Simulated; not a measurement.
# CHFO: results and run times by method

CHFO (SMILES O[C]F) has 4 atoms, and is taken here as neutral and with spin multiplicity 1. A run at the CCSD(T)/def2-TZVPP level (107 basis functions) finished in 19 s, on 1 thread of an AMD EPYC (Zen 3). Every run below took under a minute.

Neighbour distances: C–F 1.33 Å, C–O 1.29 Å, O–H 0.98 Å. Single points, run with an electronic-structure code. Each run used 1 thread of an AMD EPYC (Zen 3).

| Method | Basis | Energy (hartree) | Correlation energy (hartree) | HOMO–LUMO gap (eV) | Dipole (D) | Wall time | Notes |
| --- | --- | --- | --- | --- | --- | --- | --- |
| PBE0 | def2-TZVPD (126 functions) | −213.57138 | – | 6.78 | 2.55 | 7.5 s | also forces |
| CCSD(T) | def2-TZVPP (107 functions) | −213.43514 | −0.65761 | – | – | 19 s | 3 frozen orbitals |

No cost ratio is given, since the runs differ in settings. A busy host probably lengthened the run of PBE0/def2-TZVPD.

Another geometry was used too. Neighbour distances: C–F 1.35 Å, C–O 1.26 Å, O–H 0.98 Å. Single point, run with an electronic-structure code. Settings: def2-SVP (47 functions); no search from other starts. r²SCAN-D4 took 0.76 s on 1 thread of an Arm Neoverse V2. Result: energy −213.42319 hartree, HOMO–LUMO gap 4.39 eV.

The CCSD(T)/def2-TZVPP run was launched with `dft run input.yaml --threads 1 --pin off --max-ram 2610MiB --events-out events.jsonl --progress --plain --runs-dir runs`.

Each time is the wall time of a single run on a host shared with other jobs, which makes it rough. The program was a development build of December 2026, and later builds may differ in speed. Unless noted, its times include a search for a lower state from other starts. Results belong to these settings; their convergence is not shown here.
